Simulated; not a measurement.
# What PBE and MP2 cost for B4Si

B4Si has 5 atoms, and is taken here with a charge of +1 and with spin multiplicity 2. A run at the MP2/def2-TZVP level (161 basis functions) finished in 1.4 s, on 4 threads of an Arm Neoverse V2, building on an earlier run. Every run below took under a minute.

Neighbour distances: B–Si 2.01 Å, B–B 1.55 Å. Single points, run with an electronic-structure code. Settings: def2-TZVP (161 functions); unrestricted; no search from other starts; started from an earlier run. Each one ran with 4 threads of an Arm Neoverse V2.

| Method | Energy (hartree) | Correlation energy (hartree) | Wall time | Notes |
| --- | --- | --- | --- | --- |
| PBE-D4 | −387.94096 | – | 3.3 s | also forces |
| B97M-V | −388.21998 | – | 6.5 s |  |
| r²SCAN-D4 | −388.14654 | – | 4.2 s |  |
| LC-ωPBE | −387.96678 | – | 4.9 s |  |
| PBE0-D4 | −387.96022 | – | 2.6 s |  |
| ωB97M-V | −388.14517 | – | 22 s |  |
| MP2 | −387.38018 | −0.36184 | 1.4 s | 9 frozen orbitals |

No ratio to PBE-D4 is drawn for the higher levels, since the runs differ in settings. ⟨S²⟩ of the unrestricted determinant reaches 2.81, against 0.75 for a pure spin state.

The MP2 run was launched with `dft run in.yaml --threads 4 --pin off --events-out ev --progress --plain --max-ram 4787MiB`.

Each time is the wall time of a single run on a shared host, where other jobs can slow it. The times of the program are those of a development build of December 2026. Results belong to these settings; their convergence is not shown here.
